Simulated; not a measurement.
# The cost of calculations on Hf15InO31

The system is a supercell of composition Hf15InO31. A run at the HSE06 level (47 atoms, 1×1×1 shifted k mesh) took 53 s, on one NVIDIA H100 GPU and 4 threads of an AMD EPYC 7R13 (Zen 3). Every run below took under a minute.

Cell: 47 atoms, edges of 10.192, 10.353 and 5.271 Å, angles of 90°, 99.6° and 90°, 11.67 Å³ per atom. Single points with forces, populations and analysis of states, computed with an electronic-structure code. Settings: a 1×1×1 shifted k mesh; spin-polarised; symmetry off. Hardware for each run: one NVIDIA H100 GPU and 4 threads of an AMD EPYC 7R13 (Zen 3).
- r²SCAN (plane waves to 500 eV with PAW): 13 s; gap 1.24 eV, largest force 0.222 eV/Å, net moment 1.00 μB
- HSE06 (plane waves to 420 eV with PAW): 53 s; gap 1.87 eV, largest force 0.227 eV/Å, net moment 1.00 μB

No cost ratio is given, since the runs differ in settings. At one k point in this cell, the results of HSE06 may be off.

The HSE06 run was launched with `dft run in.yaml --threads 4 --pin off --max-ram 61750MiB --runs-dir r --events-out ev --progress --plain --backend cuda --devices 0, --max-vram 37GiB`.

Times are wall-clock times, each measured once on a shared host, where other jobs can slow it. Other jobs may have used the GPU too. The times of the program are those of a development build of December 2026. With spin, its times can include a search for a lower state. Gaps lie between the cell's highest filled and lowest empty level on the k mesh. The 1×1×1 mesh is coarse, and a denser one would cost more. The results hold for the settings shown, and need not be converged.
